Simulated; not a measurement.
How long does r²SCAN take for GeSi2H4Se?

GeSi2H4Se has 8 atoms, and is taken here as neutral and with spin multiplicity 1. A run at the r²SCAN-D4/def2-SVP level (120 basis functions) took 2.8 s, on 2 threads of an Arm Neoverse V2. Every run below took under ten seconds.

Neighbour distances: Ge–Se 2.24 Å, Si–Se 2.56 Å, Si–Si 2.29 Å, Si–H 1.47 to 1.50 Å. No bond of normal length joins GeSi2H3Se and H, which come within 2.00 Å. Single points, computed with an electronic-structure code. Each one ran with 2 threads of an Arm Neoverse V2.

Method     Basis                     Energy (hartree)  Wall time  Notes
r²SCAN-D4  def2-SVP (120 functions)  −5059.09650       2.8 s      no search from other starts
HF         STO-3G (58 functions)     −4998.72386       0.52 s

No cost ratio is given, since the runs differ in settings.

The r²SCAN-D4/def2-SVP run was launched with:
    dft run input.yaml --threads 2 --pin off --max-ram 4350MiB --events-out events.jsonl --progress --plain --runs-dir runs

Each time is the wall time of a single run on a host shared with other jobs, which makes it rough. The times of the program are those of a development build of December 2026. Unless noted, its times include a search for a lower state from other starts. Results belong to these settings; their convergence is not shown here.
